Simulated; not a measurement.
# Mg4O5 at 8 levels of theory: results, times and hardware

Mg4O5 has 9 atoms, and is taken here as neutral and with spin multiplicity 1. A run at the CCSD(T)/def2-SVP level (142 basis functions) finished in 1.7 min, on 4 threads of an Arm Neoverse V1, building on an earlier run. Every run below took under five minutes.

Neighbour distances: Mg–Mg 2.63 to 3.30 Å, Mg–O 1.81 to 2.26 Å, O–O 1.55 Å. Single points, computed with an electronic-structure code. Settings: no search from other starts; started from an earlier run. Each one ran with 4 threads of an Arm Neoverse V1.

| Method | Basis | Energy (hartree) | Correlation energy (hartree) | HOMO–LUMO gap (eV) | Dipole (D) | Wall time | Notes |
| --- | --- | --- | --- | --- | --- | --- | --- |
| PBE-D4 | def2-TZVP (283 functions) | −1175.96813 | – | 1.50 | 6.34 | 5.5 s | also forces |
| r²SCAN-D4 | def2-TZVP (283 functions) | −1176.56516 | – | 2.18 | – | 9.0 s |  |
| LC-ωPBE | def2-TZVP (283 functions) | −1176.28964 | – | 8.10 | – | 6.5 s |  |
| PBE0-D4 | def2-TZVP (283 functions) | −1176.00464 | – | 3.69 | – | 10 s |  |
| r²SCANh-D4 | def2-TZVP (283 functions) | −1176.52238 | – | 3.01 | – | 13 s |  |
| PBE-QIDH | def2-TZVP (283 functions) | −1175.81541 | – | – | – | 15 s | 9 frozen orbitals |
| MP2 | def2-TZVP (283 functions) | −1175.11032 | −2.01526 | – | – | 11 s | 9 frozen orbitals |
| CCSD(T) | def2-SVP (142 functions) | −1173.47783 | −1.13275 | – | – | 1.7 min | 9 frozen orbitals |

No ratio to PBE-D4/def2-TZVP is drawn for the higher levels, since the runs differ in settings.

The CCSD(T)/def2-SVP run was launched with `dft run in.yaml --threads 4 --pin off --events-out ev --progress --plain --max-ram 4787MiB`.

Times are wall-clock times, each measured once on a shared host, where other jobs can slow it. The program was a development build of December 2026, and later builds may differ in speed. Results belong to these settings; their convergence is not shown here.
